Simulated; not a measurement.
# NaTa3O2 at 2 levels of theory: results, times and hardware

The system is a crystal of composition NaTa3O2. A run at the r²SCAN level (6 atoms, 12×12×4 k mesh) took 44 s, on 1 thread of an Intel Xeon at 2.5 GHz (Skylake/Cascade Lake).

Cell: 6 atoms, space group P-3m1, edges of 3.040, 3.040 and 10.487 Å, angles of 90°, 90° and 120°, 13.99 Å³ per atom. Single points with forces and stress, run with an electronic-structure code. Settings: a 12×12×4 k mesh; no spin polarisation. Each one ran with 1 thread of an Intel Xeon at 2.5 GHz (Skylake/Cascade Lake).

| Method | Basis | Gap (eV) | Pressure (GPa) | Largest force (eV/Å) | Wall time | Notes |
| --- | --- | --- | --- | --- | --- | --- |
| PBE | PAW, 420 eV | none | 0.0 | 0.003 | 3.8 min | also bands on a path, DOS, Bader charges, populations and fields on a grid |
| r²SCAN | PAW, 500 eV | none | −4.0 | 0.156 | 44 s |  |

No ratio is drawn from the two times, since the runs differ in settings.

The r²SCAN run was launched with `dft run input.yaml --threads 1 --pin off --max-ram 2560MiB --backend cpu --events-out ev --progress --plain --runs-dir out`.

Each time is the wall time of a single run on a shared host, where other jobs can slow it. The times of the program are those of a development build of December 2026. The results hold for the settings shown, and need not be converged.
